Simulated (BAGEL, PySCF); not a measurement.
# BNH2F2 at 2 levels of theory: results, times and hardware

BNH2F2 has 6 atoms, and is taken here with a charge of +1 and with spin multiplicity 2. A run at the MP2/x2c-TZVPPall level (152 basis functions) took 29 s in PySCF, on 1 thread of an Arm Neoverse V2.

Neighbour distances: B–F 1.33 Å, B–N 1.39 Å, N–H 1.00 Å. Single point, run with PySCF 2.14.0. Settings: x2c-TZVPPall (152 functions); unrestricted; sfX2C. MP2 (4 frozen orbitals) took 29 s on 1 thread of an Arm Neoverse V2. Result: energy −280.07157 hartree, correlation energy −0.75015 hartree.

The geometry is the same as above. Single point, run with BAGEL 1.2.2. Settings: 6-311+G** (100 functions); unrestricted; density fitting with qzvpp-jkfit. HF took 1.3 s on 1 thread of an Arm Neoverse V2. Result: energy −279.06346 hartree.

The MP2/x2c-TZVPPall run was launched with `OMP_NUM_THREADS=1 python calc.py`.

Times are wall-clock times, each measured once on a shared host, where other jobs can slow it. Results belong to these settings; their convergence is not shown here.
